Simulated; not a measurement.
# CaMgO2: results and run times by method

The system is a periodic cell of composition CaMgO2. A run at the HSE06 level (64 atoms, 1×1×1 k mesh) needed 26 s, on one NVIDIA GB300 GPU and 8 threads of an Arm Neoverse V2. Every run below took under a minute.

Cell: 64 atoms, space group P1, edges of 9.048 Å, angles of 90°, 11.57 Å³ per atom. Single point with forces, populations and analysis of states, computed with an electronic-structure code. Settings: plane waves to 420 eV with PAW; a 1×1×1 k mesh; no spin polarisation. HSE06 took 26 s on one NVIDIA GB300 GPU and 8 threads of an Arm Neoverse V2. Result: gap 5.85 eV, largest force 0.172 eV/Å.

Starting cell: 64 atoms, space group P1, edges of 8.982 Å, angles of 90°, 11.32 Å³ per atom. Relaxation of the atoms and part of the cell, computed with an electronic-structure code. Further output: populations. Settings: plane waves to 420 eV with PAW; a 1×1×1 shifted k mesh; no spin polarisation; symmetry off. PBEsol took 27 s on one NVIDIA GB300 GPU and 8 threads of an Arm Neoverse V2. Result: relaxed volume 11.57 Å³/atom, gap 4.96 eV.

The HSE06 run was launched with `dft run in.yaml --threads 8 --pin off --max-ram 76000MiB --runs-dir r --events-out ev --progress --plain --backend cuda --devices 0,`.

Times are wall-clock times, each measured once on a host shared with other jobs, which makes it rough. Other jobs may have used the GPU too. The program was a development build of December 2026, and later builds may differ in speed. Gaps are read on the k mesh, which can miss the band edges. The 1×1×1 mesh is coarse, and a denser one would cost more. Results belong to these settings; their convergence is not shown here.
